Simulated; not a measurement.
# Timings for C3H10NO: HF and r²SCAN

C3H10NO (SMILES C[N+](C)(C)O) has 15 atoms, and is taken here with a charge of +1 and with spin multiplicity 1. A run at the r²SCAN-D4/def2-SVP level (120 basis functions) finished in 6.3 s, on 2 threads of an AMD EPYC (Zen 3). Every run below took under ten seconds.

Neighbour distances: N–O 1.39 Å, C–N 1.47 Å, O–H 0.97 Å, C–H 1.09 Å. Single points, run with an electronic-structure code. Hardware for each run: 2 threads of an AMD EPYC (Zen 3).

| Method | Basis | Energy (hartree) | Wall time | Notes |
| --- | --- | --- | --- | --- |
| r²SCAN-D4 | def2-SVP (120 functions) | −249.67161 | 6.3 s | no search from other starts |
| HF | STO-3G (35 functions) | −245.41933 | 0.70 s |  |

No ratio is drawn from the two times, since the runs differ in settings.

The r²SCAN-D4/def2-SVP run was launched with `dft run input.yaml --threads 2 --pin off --max-ram 4350MiB --events-out events.jsonl --progress --plain --runs-dir runs`.

Times are wall-clock times, each measured once on a host shared with other jobs, which makes it rough. The times of the program are those of a development build of December 2026. Unless noted, its times include a search for a lower state from other starts. Results belong to these settings; their convergence is not shown here.
